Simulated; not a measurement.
# How long does r²SCAN take for LaCuH4?

The system is a crystal of composition LaCuH4. A relaxation of cell and atoms at the r²SCAN+rVV10 level (6 atoms, 8×8×6 k mesh) took 1.8 min, on 2 threads of an Arm Neoverse V2. Every run below took under five minutes.

Starting cell: 6 atoms, space group C2/m, edges of 4.383, 4.383 and 5.510 Å, angles of 128°, 128° and 47.5°, 9.62 Å³ per atom. Relaxation of cell and atoms, run with an electronic-structure code. Settings: plane waves to 500 eV with PAW; an 8×8×6 k mesh; no spin polarisation. r²SCAN+rVV10 took 1.8 min on 2 threads of an Arm Neoverse V2. Result: relaxed volume 9.98 Å³/atom, no gap.

Starting cell: 6 atoms, space group C2/m, edges of 5.923, 5.923 and 5.489 Å, angles of 117.5°, 117.5° and 30.7°, 14.41 Å³ per atom. Relaxation of cell and atoms, computed with an electronic-structure code. Settings: plane waves to 420 eV with PAW; an 8×8×4 k mesh; no spin polarisation. PBEsol took 72 s on 2 threads of an Arm Neoverse V2. Result: relaxed volume 9.62 Å³/atom, no gap.

The r²SCAN+rVV10 run was launched with `dft run input.yaml --threads 2 --pin off --max-ram 2211MiB --backend cpu --events-out ev --progress --plain --runs-dir out`.

Times are wall-clock times, each measured once on a shared host, where other jobs can slow it. The program was a development build of December 2026, and later builds may differ in speed. The results hold for the settings shown, and need not be converged.
